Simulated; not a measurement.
# CH3BBrFSi at 2 levels of theory: results, times and hardware

CH3BBrFSi (SMILES F[SiH2]C=BBr) has 8 atoms, and is taken here as neutral and with spin multiplicity 1. A run at the r²SCAN-D4/def2-SVP level (107 basis functions) finished in 2.0 s, on 2 threads of an Arm Neoverse V1.

Neighbour distances include: B–Br 1.81 Å, Si–F 1.61 Å, Si–C 1.87 Å, B–C 1.38 Å. Single points, computed with an electronic-structure code. Hardware for each run: 2 threads of an Arm Neoverse V1.
- r²SCAN-D4 (def2-SVP, 107 functions; no search from other starts): 2.0 s; energy −3027.64883 hartree
- HF (STO-3G, 45 functions): 0.22 s; energy −2991.82514 hartree

No cost ratio is given, since the runs differ in settings.

The r²SCAN-D4/def2-SVP run was launched with `dft run input.yaml --threads 2 --pin off --max-ram 4350MiB --events-out events.jsonl --progress --plain --runs-dir runs`.

Each time is the wall time of a single run on a shared host, where other jobs can slow it. The times of the program are those of a development build of December 2026. Unless noted, its times include a search for a lower state from other starts. The results hold for the settings shown, and need not be converged.
